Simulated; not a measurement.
# The cost of calculations on Si2NH6O

Si2NH6O (SMILES O[SiH2]N[SiH2]) has 10 atoms, and is taken here as neutral and with spin multiplicity 4, which need not be its ground state. A run at the r²SCANh/def2-TZVPD level (217 basis functions) needed 8.0 s, on 4 threads of an Arm Neoverse V2.

Neighbour distances include: Si–O 1.64 Å, Si–N 1.73 Å, Si–H 1.48 to 1.49 Å, O–H 0.96 Å. Single points with forces, run with an electronic-structure code. Settings: unrestricted. Hardware for each run: 4 threads of an Arm Neoverse V2.

| Method | Basis | Energy (hartree) | Dipole (D) | Wall time | Notes |
| --- | --- | --- | --- | --- | --- |
| BHLYP-D3(BJ) | 6-31++G** (116 functions) | −712.29128 | 2.84 | 4.0 s |  |
| r²SCANh | def2-TZVPD (217 functions) | −712.33166 | 1.37 | 8.0 s | no search from other starts |

No ratio is drawn from the two times, since the runs differ in settings.

The r²SCANh/def2-TZVPD run was launched with `dft run in.yaml --threads 4 --pin off --events-out ev --progress --plain --max-ram 10444MiB`.

Each time is the wall time of a single run on a host shared with other jobs, which makes it rough. The program was a development build of December 2026, and later builds may differ in speed. Unless noted, its times include a search for a lower state from other starts. The results hold for the settings shown, and need not be converged.
